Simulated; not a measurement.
# ScGaAs2: results and run times by method

The system is a crystal of composition ScGaAs2. A run at the r²SCAN level (4 atoms, 8×8×8 k mesh) took 7.1 s, on 2 threads of an Intel Xeon 6975P-C (Granite Rapids). Every run below took under a minute.

Cell: 4 atoms, space group R-3m, edges of 6.717 Å, angles of 32.9°, 19.94 Å³ per atom. Single points with forces, stress and bands on a path, computed with an electronic-structure code. Settings: an 8×8×8 k mesh; no spin polarisation. Hardware for each run: 2 threads of an Intel Xeon 6975P-C (Granite Rapids).

| Method | Basis | Gap (eV) | Pressure (GPa) | Largest force (eV/Å) | Wall time | Notes |
| --- | --- | --- | --- | --- | --- | --- |
| PBE | PAW, 420 eV | none | 1.7 | 0.117 | 4.5 s | also fields on a grid |
| r²SCAN | PAW, 500 eV | none | 0.0 | 0.001 | 7.1 s |  |

No ratio is drawn from the two times, since the runs differ in settings.

Starting cell: 4 atoms, space group R-3m, edges of 6.822 Å, angles of 32.5°, 20.38 Å³ per atom. Relaxation of cell and atoms, run with an electronic-structure code. Further output: fields on a grid. Settings: plane waves to 500 eV with PAW; an 8×8×8 k mesh; no spin polarisation. r²SCAN took 34 s on 2 threads of an Intel Xeon 6975P-C (Granite Rapids). Result: relaxed volume 19.94 Å³/atom, no gap.

The r²SCAN (single point) run was launched with `dft run input.yaml --threads 2 --pin off --max-ram 2211MiB --backend cpu --events-out ev --progress --plain --runs-dir out`.

Times are wall-clock times, each measured once on a shared host, where other jobs can slow it. The program was a development build of December 2026, and later builds may differ in speed. Results belong to these settings; their convergence is not shown here.
